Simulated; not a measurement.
# What r²SCAN and CCSD(T) cost for AlSnPH6

AlSnPH6 has 9 atoms, and is taken here as neutral and with spin multiplicity 1. A run at the CCSD(T)/def2-TZVP level (160 basis functions) needed 12 s, on 2 threads of an Intel Xeon 6975P-C (Granite Rapids).

Neighbour distances include: Al–Sn 2.89 Å, Al–P 2.31 Å, Sn–H 1.81 to 2.11 Å, P–H 1.40 Å. Single points, run with an electronic-structure code. Each one ran with 2 threads of an Intel Xeon 6975P-C (Granite Rapids).

| Method | Basis | Energy (hartree) | HOMO–LUMO gap (eV) | Wall time | Notes |
| --- | --- | --- | --- | --- | --- |
| r²SCAN-D4 | def2-SVP (92 functions) | −801.50923 | 3.37 | 0.91 s | no search from other starts; core potential |
| HF | STO-3G (51 functions) | −6542.64388 | – | 0.28 s |  |

No cost ratio is given, since the runs differ in settings.

Another geometry was used too. Neighbour distances include: Al–Sn 2.86 Å, Al–P 2.34 Å, Sn–H 1.78 to 1.95 Å, P–H 1.43 Å. Single point, run with an electronic-structure code. Settings: def2-TZVP (160 functions); core potential. CCSD(T) (14 frozen orbitals) took 12 s on 2 threads of an Intel Xeon 6975P-C (Granite Rapids). Result: energy −800.13332 hartree, correlation energy −0.62610 hartree.

The CCSD(T)/def2-TZVP run was launched with `dft run input.yaml --threads 2 --pin off --max-ram 4350MiB --events-out events.jsonl --progress --plain --runs-dir runs`.

Times are wall-clock times, each measured once on a host shared with other jobs, which makes it rough. The program was a development build of December 2026, and later builds may differ in speed. Unless noted, its times include a search for a lower state from other starts. The results hold for the settings shown, and need not be converged.
